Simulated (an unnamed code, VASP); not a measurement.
# CuGaO2 at 5 levels of theory: results, times and hardware

The system is a crystal of composition CuGaO2. A run at the G₀W₀@PBE level (4 atoms, 6×6×6 k mesh) took 88 min in VASP, with 4 MPI ranks on an Intel Xeon Platinum 8488C (Sapphire Rapids).

Cell: 4 atoms, space group R-3m, edges of 5.966 Å, angles of 29.4°, 11.32 Å³ per atom. Single points, run with VASP 6.6.1.

| Method | Basis | k mesh | Gap (eV) | Pressure (GPa) | Largest force (eV/Å) | Wall time | Hardware | Notes |
| --- | --- | --- | --- | --- | --- | --- | --- | --- |
| PBE | PAW (Cu_GW, Ga_d_GW, O_GW), 500 eV | 5×5×5 | 0.92 | – | 0.904 | 61 s | 1 MPI rank, Intel Xeon Platinum 8559C (Emerald Rapids) | no spin polarisation; also forces and stress |
| HSE06 | PAW (Cu, Ga_d, O), 520 eV | 4×4×4 | 2.45 | −2.6 | 0.624 | 2.0 h | 4 MPI ranks, Intel Xeon Platinum 8375C (Ice Lake) | spin-polarised; also forces, stress and populations |
| G₀W₀@PBE | PAW (Cu_GW, Ga_d_GW, O_GW), 500 eV | 6×6×6 | 2.11 | – | – | 88 min | 4 MPI ranks, Intel Xeon Platinum 8488C (Sapphire Rapids) | 308 bands; screening to 200 eV; PRECFOCK = Fast; no spin polarisation |

No ratio to PBE is drawn for HSE06 or G₀W₀@PBE, since the runs differ in hardware and settings. The 2.11 eV of G₀W₀@PBE is a quasiparticle gap; its starting point has 0.93 eV. The forces show that the atoms are well away from equilibrium. The time of HSE06 includes a first step with PBE, which took 44 s. Of the 88 min for G₀W₀@PBE, the GW step itself took 87 min.

The starting cell is the same as above. Relaxation of cell and atoms, run with the unnamed code. Further output: fields on a grid. Settings: plane waves to 420 eV with PAW; a 6×6×6 k mesh; no spin polarisation. HSE06 result: relaxed volume 10.98 Å³/atom, gap 2.44 eV.

The starting cell is the same as at the start above. Relaxations of cell and atoms, computed with VASP 6.6.1. Settings: plane waves to 600 eV with PAW (Cu, Ga_d, O); a 10×10×10 k mesh; no spin polarisation.

| Method | Relaxed volume (Å³/atom) | Gap (eV) | Wall time | Hardware |
| --- | --- | --- | --- | --- |
| PBEsol | 10.93 | 0.94 | 19 min | 1 MPI rank, Intel Xeon 6975P-C (Granite Rapids) |
| r²SCAN | 10.95 | 1.28 | 1.7 h | 2 MPI ranks, AMD EPYC 7R13 (Zen 3) |

No cost ratio is given, since the runs differ in hardware and settings. The gap is 0.34 eV wider with r²SCAN than with PBEsol. A busy host probably lengthened the runs of PBEsol and r²SCAN.

Each step of the G₀W₀@PBE run was launched with `mpirun -np 4 vasp_std > vasp.out`.

Each time is the wall time of a single run on a host shared with other jobs, which makes it rough. The unnamed code was a development build of December 2026. Gaps are read on the k mesh, which can miss the band edges. The results hold for the settings shown, and need not be converged.
